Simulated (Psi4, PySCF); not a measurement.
# CH4BS at 2 levels of theory: results, times and hardware

CH4BS (SMILES C[B]S) has 7 atoms, and is taken here as neutral and with spin multiplicity 4, which need not be its ground state. A run at the CCSD/def2-SVPD level (99 basis functions) took 1.9 min in Psi4, on 1 thread of an Intel Xeon at 2.7 GHz.

Neighbour distances: B–S 1.76 Å, B–C 1.55 Å, S–H 1.35 Å, C–H 1.10 Å. Single point, run with Psi4 1.11. Settings: def2-SVPD (99 functions); unrestricted. CCSD (7 frozen orbitals) took 1.9 min on 1 thread of an Intel Xeon at 2.7 GHz. Result: energy −462.43333 hartree, correlation energy −0.37922 hartree.

The geometry is the same as above. Single point, run with PySCF 2.14.0. Settings: 6-31++G** (82 functions); unrestricted HF. Result: energy −462.15616 hartree, dipole 4.67 D.

The CCSD/def2-SVPD run was launched with `python ch4bs_ase.py`.

Each time is the wall time of a single run on a shared host, where other jobs can slow it. Results belong to these settings; their convergence is not shown here.
